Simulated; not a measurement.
SiN2: results and run times by method

SiN2 has 3 atoms, and is taken here as neutral and with spin multiplicity 5, which need not be its ground state. A run at the CCSD(T)/def2-QZVPP level (184 basis functions) needed 78 s, on 4 threads of an Arm Neoverse N1. Every run below took under five minutes.

Neighbour distances: Si–N 1.74 Å, N–N 1.14 Å. Single points, computed with an electronic-structure code. Settings: unrestricted.

Method    Basis                       Energy (hartree)  Correlation energy (hartree)  Dipole (D)  Wall time  Hardware                                            Notes
PBE       cc-pVDZ (46 functions)      −398.46444        –                             –           2.4 s      1 thread, Intel Xeon 6975P-C (Granite Rapids)
r²SCAN    cc-pVDZ (46 functions)      −398.65488        –                             3.25        3.0 s      1 thread, Intel Xeon 6975P-C (Granite Rapids)       also forces
HF        cc-pVDZ (46 functions)      −397.64100        –                             –           0.60 s     1 thread, Intel Xeon 6975P-C (Granite Rapids)
B3LYP     cc-pVDZ (46 functions)      −398.73814        –                             –           0.78 s     1 thread, Intel Xeon 6975P-C (Granite Rapids)
BHLYP     cc-pVDZ (46 functions)      −398.66469        –                             –           0.93 s     1 thread, Intel Xeon 6975P-C (Granite Rapids)
ωB97M-V   cc-pVDZ (46 functions)      −398.66920        –                             3.26        3.0 s      1 thread, Intel Xeon 6975P-C (Granite Rapids)       also forces
B2PLYP    cc-pVDZ (46 functions)      −398.50106        –                             –           1.6 s      1 thread, Intel Xeon 6975P-C (Granite Rapids)       7 frozen orbitals
MP2       STO-3G (19 functions)       −392.93589        −0.09873                      –           0.27 s     1 thread, Intel Xeon 6975P-C (Granite Rapids)       no frozen orbitals
RPA@PBE   cc-pVDZ (46 functions)      −398.13343        −0.54138                      –           3.4 s      1 thread, Intel Xeon 6975P-C (Granite Rapids)       7 frozen orbitals
CCSD(T)   cc-pVDZ (46 functions)      −397.98896        −0.34796                      –           6.5 s      1 thread, Intel Xeon 6975P-C (Granite Rapids)       7 frozen orbitals; also forces
CCSD(T)   def2-TZVPP (104 functions)  −398.12140        −0.43126                      –           15 s       1 × NVIDIA H100 + 2 threads, AMD EPYC 7R13 (Zen 3)  7 frozen orbitals
CCSD(T)   def2-QZVPP (184 functions)  −398.16328        −0.45969                      –           78 s       4 threads, Arm Neoverse N1                          7 frozen orbitals
CCSDT(Q)  cc-pVDZ (46 functions)      −397.99138        −0.35038                      –           28 s       1 thread, Intel Xeon 6975P-C (Granite Rapids)       7 frozen orbitals

No ratio to PBE/cc-pVDZ is drawn for the higher levels, because of different hardware or settings or searches for a lower state. CCSDT(Q)/cc-pVDZ lies 2.42 millihartree below CCSD(T)/cc-pVDZ.

The CCSD(T)/def2-QZVPP run was launched with:
    dft run in.yaml --threads 4 --pin off --events-out ev --progress --plain --max-ram 9574MiB

Times are wall-clock times, each measured once on a host shared with other jobs, which makes it rough. Other jobs may have used the GPU too. The times of the program are those of a development build of December 2026. Unless noted, its times include a search for a lower state from other starts. Results belong to these settings; their convergence is not shown here.
